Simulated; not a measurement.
# NbC2 at 2 levels of theory: results, times and hardware

The system is a crystal of composition NbC2. A run at the r²SCAN level (6 atoms, 10×10×10 k mesh) took 9.5 s, on 1 thread of an Intel Xeon 6975P-C (Granite Rapids). Every run below took under a minute.

Cell: 6 atoms, space group I4/mcm, edges of 4.308 Å, angles of 116.3°, 116.3° and 96.5°, 9.87 Å³ per atom. Single points with forces and stress, computed with an electronic-structure code. Settings: a 10×10×10 k mesh; no spin polarisation. Hardware for each run: 1 thread of an Intel Xeon 6975P-C (Granite Rapids).
- PBE (plane waves to 420 eV with PAW; also bands on a path, DOS, Bader charges, populations and fields on a grid): 49 s; no gap, pressure 0.0 GPa, largest force 0.001 eV/Å
- r²SCAN (plane waves to 500 eV with PAW): 9.5 s; no gap, pressure −1.4 GPa, largest force 0.217 eV/Å

No cost ratio is given, since the runs differ in settings.

The r²SCAN run was launched with `dft run input.yaml --threads 1 --pin off --max-ram 2560MiB --backend cpu --events-out ev --progress --plain --runs-dir out`.

Times are wall-clock times, each measured once on a host shared with other jobs, which makes it rough. The times of the program are those of a development build of December 2026. The results hold for the settings shown, and need not be converged.
